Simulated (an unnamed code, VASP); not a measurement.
# The cost of calculations on BeGa14N16

The system is a supercell of composition BeGa14N16 with a charge of −4 per cell. A run at the HSE06 level (31 atoms, 1×1×1 shifted k mesh) finished in 25 s in the unnamed code, on 8 threads of an Intel Xeon Platinum 8488C (Sapphire Rapids).

Cell: 31 atoms, edges of 6.437, 6.437 and 10.487 Å, angles of 90°, 90° and 120°, 12.14 Å³ per atom. Single points with forces, run with the unnamed code. Settings: no spin polarisation. Each run used 8 threads of an Intel Xeon Platinum 8488C (Sapphire Rapids).
- LDA (plane waves to 420 eV with PAW (an earlier set); 1×1×1 shifted mesh): 2.2 s; gap 2.46 eV, largest force 0.495 eV/Å
- PBE (plane waves to 420 eV with PAW (an earlier set); 2×2×2 shifted mesh): 5.6 s; gap 1.35 eV, largest force 0.286 eV/Å
- r²SCAN (plane waves to 500 eV with PAW (an earlier set); 1×1×1 shifted mesh): 4.3 s; gap 2.95 eV, largest force 0.373 eV/Å
- HSE06 (plane waves to 420 eV with PAW (an earlier set); 1×1×1 shifted mesh): 25 s; gap 3.96 eV, largest force 0.425 eV/Å

With matching settings and hardware, HSE06 took about 11 times as long as LDA. No ratio to LDA is drawn for r²SCAN, since the runs differ in settings. From LDA to HSE06 the gap goes from 2.46 to 3.96 eV. At one k point in this cell, the results of HSE06 may be off.

Cell: 31 atoms, edges of 6.437, 6.437 and 10.487 Å, angles of 90°, 90° and 120°, 12.14 Å³ per atom. Its atoms' positions may differ from those above. Single points with forces and stress, run with VASP 6.6.1. Settings: plane waves to 520 eV with PAW (Be, Ga_d, N); a 1×1×1 k mesh; no spin polarisation.
- PBE: largest force 0.079 eV/Å
- PBE0 (PRECFOCK = Fast; also fields on a grid): largest force 0.520 eV/Å

The HSE06 run was launched with `dft run input.yaml --threads 8 --pin off --max-ram 18841MiB --backend cpu --events-out ev --progress --plain --runs-dir out`.

Times are wall-clock times, each measured once on a shared host, where other jobs can slow it. The unnamed code was a development build of December 2026, and later builds may differ in speed. Gaps lie between the cell's highest filled and lowest empty level on the k mesh. The 1×1×1 mesh is coarse, and a denser one would cost more. Results belong to these settings; their convergence is not shown here.
